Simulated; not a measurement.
# AlB2Sb3: results and run times by method

The system is a crystal of composition AlB2Sb3. A run at the HSE06 level (6 atoms, 6×6×6 k mesh) needed 11 min, on 4 threads of an Intel Xeon Platinum 8259CL (Cascade Lake).

Cell: 6 atoms, space group I-4m2, edges of 8.957 Å, angles of 154.8°, 154.8° and 35.9°, 21.61 Å³ per atom. Single points with forces, stress and bands on a path, computed with an electronic-structure code. Settings: no spin polarisation. Each one ran with 4 threads of an Intel Xeon Platinum 8259CL (Cascade Lake).
- PBE (plane waves to 420 eV with PAW; 10×10×10 mesh): 15 s; gap 0.28 eV, pressure 1.2 GPa, largest force 0.105 eV/Å
- r²SCAN (plane waves to 500 eV with PAW; 10×10×10 mesh): 26 s; gap 0.43 eV, pressure 0.0 GPa, largest force 0.001 eV/Å
- HSE06 (plane waves to 420 eV with PAW; 6×6×6 mesh; also fields on a grid): 11 min; gap 0.84 eV, pressure −0.9 GPa, largest force 0.093 eV/Å
- PBE0 (plane waves to 420 eV with PAW; 6×6×6 mesh; also fields on a grid): 9.0 min; gap 1.47 eV, pressure −1.1 GPa, largest force 0.090 eV/Å

No ratio to PBE is drawn for r²SCAN, HSE06 or PBE0, since the runs differ in settings.

Starting cell: 6 atoms, space group I-4m2, edges of 9.007 Å, angles of 154.9°, 154.9° and 35.8°, 21.94 Å³ per atom. Relaxation of cell and atoms, computed with an electronic-structure code. Settings: plane waves to 500 eV with PAW; an 8×8×8 k mesh; no spin polarisation. r²SCAN took 58 s on 4 threads of an Intel Xeon Platinum 8259CL (Cascade Lake). Result: relaxed volume 21.61 Å³/atom, gap 0.43 eV.

The HSE06 run was launched with `dft run input.yaml --threads 4 --pin off --max-ram 6451MiB --backend cpu --events-out ev --progress --plain --runs-dir out`.

Each time is the wall time of a single run on a shared host, where other jobs can slow it. The times of the program are those of a development build of December 2026. Gaps are read on the k mesh, which can miss the band edges. The results hold for the settings shown, and need not be converged.
